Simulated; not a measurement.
CGeN at 13 levels of theory: results, times and hardware

CGeN has 3 atoms, and is taken here as neutral and with spin multiplicity 2. A run at the B2PLYP/def2-QZVPP level (203 basis functions) finished in 12 s, on one NVIDIA H100 GPU and 2 threads of an AMD EPYC 7R13 (Zen 3). Every run below took under five minutes.

Neighbour distances: Ge–N 1.68 Å, Ge–C 1.81 Å. Single points, run with an electronic-structure code.

Method    Basis                       Energy (hartree)  Correlation energy (hartree)  Wall time  Hardware                                            Notes
BLYP      def2-QZVPP (203 functions)  −2169.70764       –                             30 s       1 × NVIDIA H100 + 2 threads, AMD EPYC 7R13 (Zen 3)  unrestricted
PBE       def2-QZVPP (203 functions)  −2169.23155       –                             26 s       1 × NVIDIA H100 + 2 threads, AMD EPYC 7R13 (Zen 3)  unrestricted
B97M-V    def2-QZVPP (203 functions)  −2169.24268       –                             27 s       1 × NVIDIA H100 + 2 threads, AMD EPYC 7R13 (Zen 3)  unrestricted
r²SCAN    def2-QZVPP (203 functions)  −2169.58306       –                             27 s       1 × NVIDIA H100 + 2 threads, AMD EPYC 7R13 (Zen 3)  unrestricted
HF        def2-QZVPP (203 functions)  −2167.48837       –                             76 s       1 thread, Intel Xeon 6975P-C (Granite Rapids)       unrestricted
B3LYP     def2-QZVPP (203 functions)  −2169.68521       –                             9.5 s      1 × NVIDIA H100 + 2 threads, AMD EPYC 7R13 (Zen 3)  unrestricted
PBE0      def2-QZVPP (203 functions)  −2169.25972       –                             11 s       1 × NVIDIA H100 + 2 threads, AMD EPYC 7R13 (Zen 3)  unrestricted
ωB97M-V   def2-QZVPP (203 functions)  −2169.48447       –                             11 s       1 × NVIDIA H100 + 2 threads, AMD EPYC 7R13 (Zen 3)  unrestricted
B2PLYP    def2-QZVPP (203 functions)  −2169.15441       –                             12 s       1 × NVIDIA H100 + 2 threads, AMD EPYC 7R13 (Zen 3)  16 frozen orbitals; unrestricted
MP2       6-31G* (65 functions)       −2167.37508       −0.25710                      33 s       1 thread, Arm Neoverse N1                           16 frozen orbitals; unrestricted; also forces
RPA@PBE   cc-pVDZ (55 functions)      −2167.87969       −0.60619                      29 s       1 thread, Arm Neoverse N1                           16 frozen orbitals; unrestricted
CCSD(T)   cc-pVDZ (55 functions)      −2167.76260       −0.44811                      91 s       1 thread, Arm Neoverse N1                           11 frozen orbitals; restricted open-shell
CCSDT(Q)  cc-pVDZ (55 functions)      −2167.74861       −0.43412                      2.9 min    1 thread, Arm Neoverse N1                           16 frozen orbitals; restricted open-shell

No ratio to PBE/def2-QZVPP is drawn for the higher levels, because of different hardware or settings or searches for a lower state. Some correlated runs don't start from the lowest Hartree–Fock determinant. ⟨S²⟩ of the unrestricted determinant reaches 2.29, against 0.75 for a pure spin state. The T1 diagnostic reaches 0.097, so coupled cluster is less dependable here than usual.

The B2PLYP/def2-QZVPP run was launched with:
    dft run in.yaml --threads 2 --pin off --events-out ev --progress --plain --max-ram 24576MiB --backend cuda --devices 0, --max-vram 18GiB

Times are wall-clock times, each measured once on a shared host, where other jobs can slow it. Other jobs may have used the GPU too. The program was a development build of December 2026, and later builds may differ in speed. Unless noted, its times include a search for a lower state from other starts. The results hold for the settings shown, and need not be converged.
